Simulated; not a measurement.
# C4H6BFGe at 2 levels of theory: results, times and hardware

C4H6BFGe (SMILES FB1C=CC=[C]1[GeH3]) has 13 atoms, and is taken here as neutral and with spin multiplicity 3, which need not be its ground state. A run at the CCSD(T)/def2-SVP level (146 basis functions) took 7.5 min, on 2 threads of an Arm Neoverse V1.

Neighbour distances include: Ge–C 1.93 Å, B–F 1.34 Å, C–C 1.38 to 1.45 Å, B–C 1.54 to 1.55 Å. Single points, run with an electronic-structure code. Settings: unrestricted. Each one ran with 2 threads of an Arm Neoverse V1.

| Method | Basis | Energy (hartree) | Correlation energy (hartree) | Wall time | Notes |
| --- | --- | --- | --- | --- | --- |
| MP2 | def2-TZVPP (318 functions) | −2355.74112 | −1.18692 | 63 s | 15 frozen orbitals |
| CCSD(T) | def2-SVP (146 functions) | −2355.03268 | −1.06155 | 7.5 min | 15 frozen orbitals |

No cost ratio is given, since the runs differ in settings.

The CCSD(T)/def2-SVP run was launched with `dft run input.yaml --threads 2 --pin off --max-ram 5220MiB --events-out events.jsonl --progress --plain --runs-dir runs`.

Times are wall-clock times, each measured once on a host shared with other jobs, which makes it rough. The times of the program are those of a development build of December 2026. Unless noted, its times include a search for a lower state from other starts. The results hold for the settings shown, and need not be converged.
